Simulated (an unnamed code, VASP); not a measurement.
# How long does G₀W₀@PBE take for GaSe?

The system is a crystal of composition GaSe. A run at the G₀W₀@PBE level (8 atoms, 6×6×2 k mesh) needed 75 s in the unnamed code, on one NVIDIA H100 GPU and 2 threads of an AMD EPYC 7R13 (Zen 3).

Cell: 8 atoms, space group P6_3/mmc, edges of 3.742, 3.742 and 15.919 Å, angles of 90°, 90° and 120°, 24.13 Å³ per atom. Single points, computed with the unnamed code. Settings: no spin polarisation.

| Method | Basis | k mesh | Gap (eV) | Pressure (GPa) | Largest force (eV/Å) | Wall time | Hardware | Notes |
| --- | --- | --- | --- | --- | --- | --- | --- | --- |
| PBE | PAW, 420 eV | 6×6×2 | 1.21 | 3.0 | 1.246 | 11 s | 4 threads, Arm Neoverse V2 | also forces, stress, bands on a path and fields on a grid |
| r²SCAN | PAW, 500 eV | 12×12×2 | 1.57 | 0.8 | 1.381 | 20 s | 2 threads, AMD EPYC 7R13 (Zen 3) | also forces, stress and bands on a path |
| HSE06 | PAW, 420 eV | 6×6×2 | 1.92 | 1.2 | 1.533 | 1.8 min | 1 × NVIDIA H100 + 2 threads, AMD EPYC 7R13 (Zen 3) | also forces, stress and bands on a path |
| PBE0 | PAW, 420 eV | 6×6×2 | 2.58 | 1.1 | 1.542 | 96 s | 1 × NVIDIA H100 + 2 threads, AMD EPYC 7R13 (Zen 3) | also forces, stress and bands on a path |
| G₀W₀@HSE06 | PAW, 420 eV | 6×6×2 | 2.19 | – | – | 80 s | 1 × NVIDIA H100 + 2 threads, AMD EPYC 7R13 (Zen 3) | 438 empty bands; screening to 100 eV; contour deformation |
| G₀W₀@PBE | PAW, 420 eV | 6×6×2 | 2.04 | – | – | 75 s | 1 × NVIDIA H100 + 2 threads, AMD EPYC 7R13 (Zen 3) | 971 empty bands; screening to 170 eV; contour deformation |

No ratio to PBE is drawn for the higher levels, since the runs differ in hardware and settings. The gap is 0.71 eV wider with HSE06 than with PBE. The 2.19 eV of G₀W₀@HSE06 is a quasiparticle gap; its starting point has 1.92 eV. The forces show that the atoms are well away from equilibrium.

Cell: 8 atoms, space group P6_3/mmc, edges of 3.742, 3.742 and 15.919 Å, angles of 90°, 90° and 120°, 24.13 Å³ per atom. Single points with forces and stress, run with VASP 6.6.1. Settings: a 6×6×2 k mesh; no spin polarisation. Hardware for each run: one NVIDIA H100 GPU and 1 MPI rank on an AMD EPYC 7R13 (Zen 3).

| Method | Basis | Gap (eV) | Pressure (GPa) | Largest force (eV/Å) | Notes |
| --- | --- | --- | --- | --- | --- |
| PBE+U | PAW (Ga_d, Se), 500 eV | 1.10 | −1.6 | 0.677 | U = 10 eV on Ga |
| r²SCAN | PAW (Ga_d, Se), 550 eV | 1.36 | 0.7 | 0.280 | also fields on a grid |
| HSE06 | PAW (Ga_d, Se), 400 eV | 1.83 | 0.7 | 0.306 | also fields on a grid |

Starting cell: 8 atoms, space group P6_3/mmc, edges of 3.773, 3.773 and 16.526 Å, angles of 90°, 90° and 120°, 25.46 Å³ per atom. Relaxations of cell and atoms, run with the unnamed code. Settings: a 9×9×2 k mesh; no spin polarisation.

| Method | Basis | Relaxed volume (Å³/atom) | Gap (eV) | Wall time | Hardware | Notes |
| --- | --- | --- | --- | --- | --- | --- |
| PBE | PAW (an earlier set), 420 eV | 28.75 | 1.35 | 29 s | 4 threads, AMD EPYC 9R45 (Zen 5) |  |
| r²SCAN | PAW, 500 eV | 25.71 | 1.60 | 59 s | 4 threads, AMD EPYC 7R43 (Zen 3) | also fields on a grid |

No cost ratio is given, since the runs differ in hardware and settings.

The r²SCAN (unnamed code, relaxation) run was launched with `dft run input.yaml --threads 4 --pin off --max-ram 10240MiB --backend cpu --events-out ev --progress --plain --runs-dir out`.

Each time is the wall time of a single run on a host shared with other jobs, which makes it rough. Other jobs may have used the GPU too. The unnamed code was a development build of December 2026, and later builds may differ in speed. Gaps are read on the k mesh, which can miss the band edges. Results belong to these settings; their convergence is not shown here.
